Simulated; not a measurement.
# InSiH2S: results and run times by method

InSiH2S has 5 atoms, and is taken here with a charge of +1 and with spin multiplicity 1. A run at the r²SCAN-D4/def2-SVP level (72 basis functions) finished in 2.0 s, on 1 thread of an Intel Xeon Platinum 8259CL (Cascade Lake). Every run below took under ten seconds.

Neighbour distances: In–Si 3.09 Å, Si–S 2.16 Å, S–H 1.34 Å, Si–H 1.48 Å. Single points, run with an electronic-structure code. Each run used 1 thread of an Intel Xeon Platinum 8259CL (Cascade Lake).

| Method | Basis | Energy (hartree) | HOMO–LUMO gap (eV) | Wall time | Notes |
| --- | --- | --- | --- | --- | --- |
| r²SCAN-D4 | def2-SVP (72 functions) | −878.58609 | 2.75 | 2.0 s | no search from other starts; core potential |
| HF | STO-3G (47 functions) | −6362.65154 | – | 0.80 s |  |

No cost ratio is given, since the runs differ in settings.

The r²SCAN-D4/def2-SVP run was launched with `dft run input.yaml --threads 1 --pin off --max-ram 2610MiB --events-out events.jsonl --progress --plain --runs-dir runs`.

Each time is the wall time of a single run on a host shared with other jobs, which makes it rough. The program was a development build of December 2026, and later builds may differ in speed. Unless noted, its times include a search for a lower state from other starts. Results belong to these settings; their convergence is not shown here.
